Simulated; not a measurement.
CH4F2OSi2: results and run times by method

CH4F2OSi2 has 10 atoms, and is taken here as neutral and with spin multiplicity 1. A run at the CCSD(T)/def2-TZVPP level (264 basis functions) needed 1.7 min, on 4 threads of an AMD EPYC 9R45 (Zen 5). Every run below took under five minutes.

Neighbour distances include: Si–Si 2.59 Å, Si–O 1.63 Å, Si–C 1.86 to 1.98 Å, C–F 1.36 to 1.38 Å. Single points, run with an electronic-structure code. Hardware for each run: 4 threads of an AMD EPYC 9R45 (Zen 5).

Method     Basis                       Energy (hartree)  Correlation energy (hartree)  HOMO–LUMO gap (eV)  Dipole (D)  Wall time  Notes
PBE-D4     def2-TZVPP (264 functions)  −893.93175        –                             3.01                1.71        1.6 s      also forces
r²SCAN-D4  def2-TZVPP (264 functions)  −894.34202        –                             3.38                1.82        2.5 s      also forces
PBE0-D4    def2-TZVPP (264 functions)  −893.98070        –                             4.96                –           2.0 s
ωB97M-V    def2-TZVPP (264 functions)  −894.40919        –                             8.91                1.83        6.5 s      also forces
ωB97X-V    def2-TZVPP (264 functions)  −894.33253        –                             9.22                –           4.4 s
B2PLYP     def2-TZVPP (264 functions)  −894.09976        –                             –                   –           3.4 s      14 frozen orbitals
MP2        def2-QZVPP (488 functions)  −893.17395        −1.23102                      –                   –           14 s       14 frozen orbitals
CCSD(T)    def2-TZVPP (264 functions)  −893.12422        −1.21314                      –                   –           1.7 min    14 frozen orbitals

With matching settings and hardware, r²SCAN-D4/def2-TZVPP took about 1.6 times as long as PBE-D4/def2-TZVPP, and ωB97M-V/def2-TZVPP about 4.1 times. No ratio to PBE-D4/def2-TZVPP is drawn for the other higher levels, since the runs differ in settings.

The CCSD(T)/def2-TZVPP run was launched with:
    dft run in.yaml --threads 4 --pin off --events-out ev --progress --plain --max-ram 10444MiB

Each time is the wall time of a single run on a host shared with other jobs, which makes it rough. The program was a development build of December 2026, and later builds may differ in speed. Unless noted, its times include a search for a lower state from other starts. The results hold for the settings shown, and need not be converged.
